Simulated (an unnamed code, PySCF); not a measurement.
# What CCSD(T) cost for C2Cl2F4

C2Cl2F4 (SMILES FC(F)(Cl)C(F)(F)Cl) has 8 atoms, and is taken here as neutral and with spin multiplicity 1. A run at the CCSD(T)/def2-TZVPP level (270 basis functions) needed 6.0 s in the unnamed code, on one NVIDIA H100 GPU and 2 threads of an AMD EPYC 7R13 (Zen 3).

Neighbour distances: C–Cl 1.76 Å, C–F 1.33 Å, C–C 1.55 Å. Single points, run with the unnamed code.

| Method | Basis | Energy (hartree) | Correlation energy (hartree) | HOMO–LUMO gap (eV) | Wall time | Hardware | Notes |
| --- | --- | --- | --- | --- | --- | --- | --- |
| LDA | def2-TZVPP (270 functions) | −1390.06282 | – | 6.47 | 1.9 s | 2 threads, AMD EPYC 7R13 (Zen 3) |  |
| revPBE-D4 | def2-TZVPP (270 functions) | −1395.91301 | – | 6.60 | 3.5 s | 2 threads, AMD EPYC 7R13 (Zen 3) |  |
| B97M-V | def2-TZVPP (270 functions) | −1395.83496 | – | 7.40 | 15 s | 2 threads, AMD EPYC 7R13 (Zen 3) |  |
| r²SCAN-D4 | def2-TZVPP (270 functions) | −1395.95882 | – | 7.14 | 8.0 s | 2 threads, AMD EPYC 7R13 (Zen 3) | also forces |
| HSE06-D4 | def2-TZVPP (270 functions) | −1395.42196 | – | 8.37 | 7.5 s | 2 threads, AMD EPYC 7R13 (Zen 3) |  |
| PBE0-D4 | def2-TZVPP (270 functions) | −1395.45695 | – | 9.17 | 6.5 s | 2 threads, AMD EPYC 7R13 (Zen 3) |  |
| r²SCANh-D4 | def2-TZVPP (270 functions) | −1395.92824 | – | 8.09 | 10 s | 2 threads, AMD EPYC 7R13 (Zen 3) |  |
| B2PLYP | def2-TZVPP (270 functions) | −1395.67965 | – | – | 12 s | 2 threads, AMD EPYC 7R13 (Zen 3) | 16 frozen orbitals |
| MP2 | def2-QZVPP (482 functions) | −1394.58864 | −1.84002 | – | 5.5 s | 1 × NVIDIA H100 + 2 threads, AMD EPYC 7R13 (Zen 3) | 16 frozen orbitals |
| RPA@PBE | def2-TZVPP (270 functions) | −1395.15579 | −2.55866 | – | 11 s | 2 threads, AMD EPYC 7R13 (Zen 3) | 16 frozen orbitals |
| CCSD(T) | def2-TZVPP (270 functions) | −1394.47978 | −1.77656 | – | 6.0 s | 1 × NVIDIA H100 + 2 threads, AMD EPYC 7R13 (Zen 3) | 16 frozen orbitals |

On like hardware and at like settings, B97M-V/def2-TZVPP took about 7.8 times as long as LDA/def2-TZVPP, and PBE0-D4/def2-TZVPP about 3.5 times. No ratio to LDA/def2-TZVPP is drawn for some of the others, because of different hardware or settings or possibly different loads on the hosts.

Neighbour distances: C–Cl 1.76 Å, C–F 1.33 Å, C–C 1.55 Å. Single points, computed with PySCF 2.14.0. Settings: 6-31G* (120 functions). Each run used 1 thread of an Intel Xeon at 2.7 GHz.

| Method | Energy (hartree) | HOMO–LUMO gap (eV) | Notes |
| --- | --- | --- | --- |
| PBE | −1395.07979 | 6.64 |  |
| r²SCAN | −1395.66087 | 7.22 |  |
| B3LYP | −1395.93134 | 8.66 |  |
| B2PLYP | −1395.23971 | – | 16 frozen orbitals |

The CCSD(T)/def2-TZVPP run was launched with `dft run in.yaml --threads 2 --pin off --events-out ev --progress --plain --max-ram 22528MiB --backend cuda --devices 0, --max-vram 18GiB`.

Each time is the wall time of a single run on a shared host, where other jobs can slow it. Other jobs may have used the GPU too. The unnamed code was a development build of December 2026, and later builds may differ in speed. Unless noted, its times include a search for a lower state from other starts. Results belong to these settings; their convergence is not shown here.
